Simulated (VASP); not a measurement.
How long does r²SCAN take for Cs?

The system is a crystal of composition Cs. A run at the r²SCAN level (2 atoms, 6×6×6 k mesh) needed 25 min in VASP, with 1 MPI rank on an Intel Xeon Platinum 8488C (Sapphire Rapids).

Cell: 2 atoms, space group I4_1/amd, edges of 10.253 Å, angles of 151.2°, 151.2° and 41.2°, 125.17 Å³ per atom. Single points with forces and stress, computed with VASP 6.6.1. Settings: plane waves to 520 eV with PAW (Cs_sv); no spin polarisation.

Method  k mesh  Gap (eV)  Pressure (GPa)  Wall time  Hardware                                                 Notes
PBE     7×7×7   none      0.0             5.8 min    1 MPI rank, AMD EPYC 9R45 (Zen 5)
RPBE    7×7×7   none      0.2             5.4 min    1 MPI rank, Intel Xeon 6975P-C (Granite Rapids)          also fields on a grid
r²SCAN  6×6×6   none      0.0             25 min     1 MPI rank, Intel Xeon Platinum 8488C (Sapphire Rapids)

No ratio to PBE is drawn for r²SCAN, since the runs differ in hardware and settings. The time of r²SCAN includes a first step with PBE, which took 2.8 min. A busy host probably lengthened the run of r²SCAN.

Each step of the r²SCAN run was launched with:
    mpirun -np 1 vasp_std > vasp.out

Each time is the wall time of a single run on a host shared with other jobs, which makes it rough. Results belong to these settings; their convergence is not shown here.
